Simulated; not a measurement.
# What PBE and CCSD(T) cost for CH4SSi

CH4SSi has 7 atoms, and is taken here as neutral and with spin multiplicity 1. A run at the CCSD(T)/def2-TZVPP level (171 basis functions) needed 25 s, on 2 threads of an Arm Neoverse V1. Every run below took under a minute.

Neighbour distances: Si–C 1.66 Å, S–H 1.33 to 1.46 Å, C–H 1.08 Å. No bond of normal length joins CHSi and H3S, which come within 2.29 Å. Single points, run with an electronic-structure code. Settings: def2-TZVPP (171 functions). Each run used 2 threads of an Arm Neoverse V1.
- PBE-D4: 1.8 s; energy −727.67070 hartree
- r²SCAN-D4: 3.6 s; energy −727.95362 hartree
- B3LYP-D4: 2.5 s; energy −728.08453 hartree
- PBE0-D4: 2.4 s; energy −727.72212 hartree, HOMO–LUMO gap 4.18 eV
- ωB97M-V: 8.5 s; energy −727.95650 hartree
- CCSD(T) (11 frozen orbitals): 25 s; energy −727.01919 hartree, correlation energy −0.55854 hartree

On like hardware and at like settings, r²SCAN-D4 took about 2.1 times as long as PBE-D4, ωB97M-V about 4.9 times and CCSD(T) about 14 times.

The CCSD(T) run was launched with `dft run in.yaml --threads 2 --pin off --events-out ev --progress --plain --max-ram 4352MiB`.

Each time is the wall time of a single run on a shared host, where other jobs can slow it. The times of the program are those of a development build of December 2026. Unless noted, its times include a search for a lower state from other starts. The results hold for the settings shown, and need not be converged.
